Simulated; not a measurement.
# KWSbO6 at 4 levels of theory: results, times and hardware

The system is a crystal of composition KWSbO6. A run at the HSE06 level (18 atoms, 4×4×4 k mesh) finished in 2.1 min, on one NVIDIA H100 GPU and 4 threads of an AMD EPYC 7R13 (Zen 3).

Cell: 18 atoms, space group Ima2, edges of 7.255 Å, angles of 120.6°, 91.8° and 117.4°, 15.21 Å³ per atom. Single points with forces, stress and bands on a path, computed with an electronic-structure code. Settings: no spin polarisation. Each one ran with one NVIDIA H100 GPU and 4 threads of an AMD EPYC 7R13 (Zen 3).
- PBE (plane waves to 420 eV with PAW; 6×6×6 mesh; also fields on a grid): 9.5 s; gap 2.98 eV, pressure 5.2 GPa, largest force 0.529 eV/Å
- r²SCAN (plane waves to 500 eV with PAW; 6×6×6 mesh): 5.4 s; gap 3.45 eV, pressure 0.0 GPa, largest force 0.002 eV/Å
- HSE06 (plane waves to 420 eV with PAW; 4×4×4 mesh): 2.1 min; gap 4.45 eV, pressure −1.5 GPa, largest force 0.451 eV/Å
- PBE0 (plane waves to 420 eV with PAW; 4×4×4 mesh): 2.3 min; gap 5.22 eV, pressure −1.5 GPa, largest force 0.455 eV/Å

No ratio to PBE is drawn for r²SCAN, HSE06 or PBE0, since the runs differ in settings.

Starting cell: 18 atoms, space group Ima2, edges of 7.334 Å, angles of 120.6°, 91.8° and 117.4°, 15.72 Å³ per atom. Relaxation of cell and atoms, run with an electronic-structure code. Further output: fields on a grid. Settings: plane waves to 500 eV with PAW; a 4×4×4 k mesh; no spin polarisation. r²SCAN took 22 s on one NVIDIA H100 GPU and 4 threads of an AMD EPYC 7R13 (Zen 3). Result: relaxed volume 15.21 Å³/atom, gap 3.44 eV.

Each time is the wall time of a single run on a shared host, where other jobs can slow it. Other jobs may have used the GPU too. The times of the program are those of a development build of December 2026. Gaps are read on the k mesh, which can miss the band edges. Results belong to these settings; their convergence is not shown here.
